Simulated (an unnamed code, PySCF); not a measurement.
# C6H14 at 2 levels of theory: results, times and hardware

C6H14 has 20 atoms, and is taken here with a charge of +1 and with spin multiplicity 2. A run at the RPA@PBE/cc-pVTZ level (376 basis functions) finished in 72 s in the unnamed code, on 4 threads of an Arm Neoverse V1.

Neighbour distances: C–C 1.52 to 1.53 Å, C–H 1.09 to 1.10 Å. Single point, run with the unnamed code. Settings: cc-pVTZ (376 functions); unrestricted. RPA@PBE (6 frozen orbitals) took 72 s on 4 threads of an Arm Neoverse V1. Result: energy −236.80704 hartree, correlation energy −1.82450 hartree.

Another geometry was used too. Neighbour distances: C–C 1.52 to 1.53 Å, C–H 1.10 to 1.11 Å. Single point, computed with PySCF 2.14.0 (with in-house routines). Settings: def2-TZVP (270 functions); unrestricted; density fitting; ωB97X-D3(BJ). Result: energy −236.91172 hartree.

The RPA@PBE/cc-pVTZ run was launched with `dft run run.yaml --threads 4 --pin off --max-ram 12180MiB --events-out events.jsonl --progress --plain --runs-dir runs`.

Each time is the wall time of a single run on a shared host, where other jobs can slow it. The unnamed code was a development build of December 2026, and later builds may differ in speed. Unless noted, its times include a search for a lower state from other starts. The results hold for the settings shown, and need not be converged.
